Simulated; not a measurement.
# Si3H7SBr at 3 levels of theory: results, times and hardware

Si3H7SBr (SMILES [SiH3][SiH2][SiH](S)Br) has 12 atoms, and is taken here as neutral and with spin multiplicity 1. A run at the CCSD(T)/def2-SVP level (139 basis functions) took 14 s, on 2 threads of an Intel Xeon 6975P-C (Granite Rapids). Every run below took under a minute.

Neighbour distances include: Si–Br 2.26 Å, Si–S 2.15 Å, Si–Si 2.35 Å, S–H 1.36 Å. Single points, computed with an electronic-structure code. Each run used 2 threads of an Intel Xeon 6975P-C (Granite Rapids).

| Method | Basis | Energy (hartree) | Correlation energy (hartree) | Wall time | Notes |
| --- | --- | --- | --- | --- | --- |
| MP2 | def2-TZVPP (314 functions) | −3841.76920 | −0.82778 | 9.3 s | 29 frozen orbitals |
| CCSD(T) | def2-SVP (139 functions) | −3840.93144 | −0.75439 | 14 s | 29 frozen orbitals |

No ratio is drawn from the two times, since the runs differ in settings.

Another geometry was used too. Neighbour distances include: Si–Br 2.24 Å, Si–S 2.17 Å, Si–Si 2.33 Å, S–H 1.32 Å. Single point, run with an electronic-structure code. Settings: def2-SVP (139 functions); no search from other starts. r²SCAN-D4 took 1.7 s on 2 threads of an Intel Xeon 6975P-C (Granite Rapids). Result: energy −3844.27633 hartree, HOMO–LUMO gap 4.77 eV.

The CCSD(T)/def2-SVP run was launched with `dft run input.yaml --threads 2 --pin off --max-ram 5220MiB --events-out events.jsonl --progress --plain --runs-dir runs`.

Times are wall-clock times, each measured once on a host shared with other jobs, which makes it rough. The program was a development build of December 2026, and later builds may differ in speed. Unless noted, its times include a search for a lower state from other starts. Results belong to these settings; their convergence is not shown here.
